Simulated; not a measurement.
# What r²SCAN and CCSD(T) cost for C5H10BP

C5H10BP (SMILES CCCC#CBP) has 17 atoms, and is taken here as neutral and with spin multiplicity 1. A run at the CCSD(T)/def2-SVP level (152 basis functions) finished in 31 s, on 4 threads of an Arm Neoverse V1. Every run below took under a minute.

Neighbour distances include: B–P 1.90 Å, C–C 1.22 to 1.54 Å, B–C 1.50 Å, P–H 1.42 Å. Single points, run with an electronic-structure code. Hardware for each run: 4 threads of an Arm Neoverse V1.

| Method | Basis | Energy (hartree) | Correlation energy (hartree) | Wall time | Notes |
| --- | --- | --- | --- | --- | --- |
| MP2 | def2-TZVPP (368 functions) | −561.70022 | −1.07421 | 11 s | 11 frozen orbitals |
| CCSD(T) | def2-SVP (152 functions) | −561.26533 | −0.99531 | 31 s | 11 frozen orbitals |

No ratio is drawn from the two times, since the runs differ in settings.

Another geometry was used too. Neighbour distances include: B–P 1.88 Å, C–C 1.21 to 1.53 Å, B–C 1.49 Å, P–H 1.38 Å. Single point, computed with an electronic-structure code. Settings: def2-SVP (152 functions); no search from other starts. r²SCAN-D4 took 1.9 s on 4 threads of an Arm Neoverse V1. Result: energy −562.25817 hartree.

The CCSD(T)/def2-SVP run was launched with `dft run input.yaml --threads 4 --pin off --max-ram 7830MiB --events-out events.jsonl --progress --plain --runs-dir runs`.

Each time is the wall time of a single run on a host shared with other jobs, which makes it rough. The program was a development build of December 2026, and later builds may differ in speed. Unless noted, its times include a search for a lower state from other starts. The results hold for the settings shown, and need not be converged.
